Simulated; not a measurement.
# Timings for CH2FNaSi: PBE, CCSD(T) and more

CH2FNaSi has 6 atoms, and is taken here as neutral and with spin multiplicity 1. A run at the CCSD(T)/def2-TZVPP level (164 basis functions) finished in 37 s, on 2 threads of an Arm Neoverse V1. Every run below took under a minute.

Neighbour distances include: Na–Si 3.01 Å, Si–C 1.65 Å, Na–F 2.21 Å, Na–C 2.49 Å. Single points, run with an electronic-structure code. Settings: def2-TZVPP (164 functions). Each one ran with 2 threads of an Arm Neoverse V1.

| Method | Energy (hartree) | Correlation energy (hartree) | HOMO–LUMO gap (eV) | Wall time | Notes |
| --- | --- | --- | --- | --- | --- |
| PBE-D4 | −590.56300 | – | – | 1.9 s |  |
| r²SCAN-D4 | −590.84469 | – | – | 4.2 s |  |
| B3LYP-D4 | −591.00860 | – | – | 2.9 s |  |
| PBE0-D4 | −590.59830 | – | 4.71 | 2.6 s |  |
| ωB97M-V | −590.88886 | – | – | 9.0 s |  |
| CCSD(T) | −590.03519 | −0.77604 | – | 37 s | 8 frozen orbitals |

On like hardware and at like settings, r²SCAN-D4 took about 2.2 times as long as PBE-D4, ωB97M-V about 4.9 times and CCSD(T) about 20 times.

The CCSD(T) run was launched with `dft run in.yaml --threads 2 --pin off --events-out ev --progress --plain --max-ram 4352MiB`.

Each time is the wall time of a single run on a host shared with other jobs, which makes it rough. The times of the program are those of a development build of December 2026. Unless noted, its times include a search for a lower state from other starts. The results hold for the settings shown, and need not be converged.
